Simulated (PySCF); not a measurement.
C2H8BFO at 4 levels of theory: results, times and hardware

C2H8BFO (SMILES C[O+](C)[BH2-]F) has 13 atoms, and is taken here as neutral and with spin multiplicity 1. An NMR calculation at the B3LYP/pcSseg-2 level (292 basis functions) took 27 s in PySCF, on 1 thread of an Arm Neoverse V2. Every run below took under a minute.

Neighbour distances include: C–O 1.42 Å, B–F 1.38 Å, B–O 1.67 Å, C–H 1.10 Å. NMR calculations, computed with PySCF 2.14.0 (with in-house routines). Settings: pcSseg-2 (292 functions); density fitting.

Method  Mean C shielding (ppm)  Mean H shielding (ppm)  HOMO–LUMO gap (eV)  Wall time  Hardware
LDA     110.2                   26.97                   5.79                32 s       1 thread, Arm Neoverse V2
PBE     111.4                   27.47                   5.85                40 s       1 thread, Arm Neoverse V2
B3LYP   112.7                   27.77                   7.56                27 s       1 thread, Arm Neoverse V2
PBE0    118.0                   27.64                   8.06                57 s       1 thread, Arm Neoverse N1

On like hardware and at like settings, B3LYP took about 0.69 times as long as PBE. A ratio under one can come from fewer iterations or a quieter host. No ratio to PBE is drawn for PBE0, since the runs differ in hardware.

Each time is the wall time of a single run on a shared host, where other jobs can slow it. Results belong to these settings; their convergence is not shown here.
